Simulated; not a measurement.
What HF and r²SCAN cost for CBrCuO

CBrCuO (SMILES O=[C]([Cu])Br) has 4 atoms, and is taken here as neutral and with spin multiplicity 1. A run at the r²SCAN-D4/def2-SVP level (91 basis functions) finished in 1.4 s, on 2 threads of an Arm Neoverse V2. Every run below took under ten seconds.

Neighbour distances: C–Br 2.21 Å, Cu–C 1.94 Å, C–O 1.17 Å. Single points, computed with an electronic-structure code. Hardware for each run: 2 threads of an Arm Neoverse V2.

Method     Basis                    Energy (hartree)  Wall time  Notes
r²SCAN-D4  def2-SVP (91 functions)  −4327.27830       1.4 s      no search from other starts
HF         STO-3G (46 functions)    −4276.18145       2.6 s

No cost ratio is given, since the runs differ in settings.

The r²SCAN-D4/def2-SVP run was launched with:
    dft run input.yaml --threads 2 --pin off --max-ram 4350MiB --events-out events.jsonl --progress --plain --runs-dir runs

Times are wall-clock times, each measured once on a host shared with other jobs, which makes it rough. The program was a development build of December 2026, and later builds may differ in speed. Unless noted, its times include a search for a lower state from other starts. The results hold for the settings shown, and need not be converged.
